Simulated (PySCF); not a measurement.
# Timings for C4H3BrF4O: r²SCAN and B3LYP

C4H3BrF4O (SMILES FC(F)OC=CC(F)(F)Br) has 13 atoms, and is taken here as neutral and with spin multiplicity 1. A run at the B3LYP/def2-SVP level (173 basis functions) finished in 11 s in PySCF, on 1 thread of an Arm Neoverse V1.

Neighbour distances include: C–Br 1.99 Å, C–F 1.34 to 1.35 Å, C–O 1.35 to 1.37 Å, C–C 1.33 to 1.48 Å. Single point, run with PySCF 2.14.0 (with in-house routines). Settings: def2-SVP (173 functions); density fitting. B3LYP took 11 s on 1 thread of an Arm Neoverse V1. Result: energy −3202.18763 hartree, HOMO–LUMO gap 6.14 eV, dipole 2.54 D.

Another geometry was used too. Neighbour distances include: C–Br 1.96 Å, C–F 1.34 to 1.35 Å, C–O 1.36 to 1.37 Å, C–C 1.33 to 1.48 Å. Single point, computed with PySCF 2.14.0 (with in-house routines). Settings: cc-pVDZ (168 functions); density fitting. r²SCAN took 34 s on 1 thread of an Arm Neoverse V1. Result: energy −3202.66652 hartree, HOMO–LUMO gap 4.98 eV, dipole 2.84 D.

Each time is the wall time of a single run on a host shared with other jobs, which makes it rough. The results hold for the settings shown, and need not be converged.
